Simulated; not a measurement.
# What PBE and HSE06 cost for HfSi47O96

The system is a supercell of composition HfSi47O96. A run at the HSE06 level (144 atoms, 1×1×1 k mesh) finished in 5.3 min, on 8 threads of an Intel Xeon Platinum 8488C (Sapphire Rapids), building on an earlier run. Every run below took under ten minutes.

Cell: 144 atoms, edges of 11.362, 14.372 and 14.189 Å, angles of 90°, 90° and 108.4°, 15.27 Å³ per atom. Single points with forces, run with an electronic-structure code. Settings: no spin polarisation. Each one ran with 8 threads of an Intel Xeon Platinum 8488C (Sapphire Rapids).

| Method | Basis | k mesh | Gap (eV) | Largest force (eV/Å) | Wall time | Notes |
| --- | --- | --- | --- | --- | --- | --- |
| PBE | PAW (an earlier set), 420 eV | 2×2×2 shifted | 5.79 | 0.020 | 2.5 min | started from an earlier run; also populations and analysis of states |
| r²SCAN | PAW (an earlier set), 500 eV | 1×1×1 | 6.11 | 0.332 | 42 s |  |
| HSE06 | PAW (an earlier set), 420 eV | 1×1×1 | 7.26 | 0.405 | 5.3 min | started from an earlier run; also populations and analysis of states |

No ratio to PBE is drawn for r²SCAN or HSE06, since the runs differ in settings.

The HSE06 run was launched with `dft run input.yaml --threads 8 --pin off --max-ram 19783MiB --backend cpu --events-out ev --progress --plain --runs-dir out`.

Each time is the wall time of a single run on a host shared with other jobs, which makes it rough. The times of the program are those of a development build of December 2026. Gaps lie between the cell's highest filled and lowest empty level on the k mesh. Results belong to these settings; their convergence is not shown here.
